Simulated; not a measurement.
# RuSi17N24 at 3 levels of theory: results, times and hardware

The system is a supercell of composition RuSi17N24. A run at the HSE06 level (42 atoms, 1×1×1 shifted k mesh) needed 15 s, on 8 threads of an Intel Xeon 6975P-C (Granite Rapids), building on an earlier run.

Cell: 42 atoms, edges of 7.663, 7.663 and 8.778 Å, angles of 90°, 90° and 120°, 10.63 Å³ per atom. Single points with forces, computed with an electronic-structure code. Settings: no spin polarisation. Each one ran with 8 threads of an Intel Xeon 6975P-C (Granite Rapids).

| Method | Basis | k mesh | Gap (eV) | Largest force (eV/Å) | Wall time | Notes |
| --- | --- | --- | --- | --- | --- | --- |
| PBE | PAW (an earlier set), 420 eV | 2×2×2 shifted | 1.26 | 0.183 | 3.9 s | started from an earlier run; also populations and analysis of states |
| r²SCAN | PAW (an earlier set), 500 eV | 1×1×1 shifted | 1.59 | 0.309 | 3.1 s |  |
| HSE06 | PAW (an earlier set), 420 eV | 1×1×1 shifted | 2.84 | 0.385 | 15 s | started from an earlier run; also populations and analysis of states |

No ratio to PBE is drawn for r²SCAN or HSE06, since the runs differ in settings.

The HSE06 run was launched with `dft run input.yaml --threads 8 --pin off --max-ram 18841MiB --backend cpu --events-out ev --progress --plain --runs-dir out`.

Each time is the wall time of a single run on a shared host, where other jobs can slow it. The times of the program are those of a development build of December 2026. Gaps lie between the cell's highest filled and lowest empty level on the k mesh. The 1×1×1 mesh is coarse, and a denser one would cost more. Results belong to these settings; their convergence is not shown here.
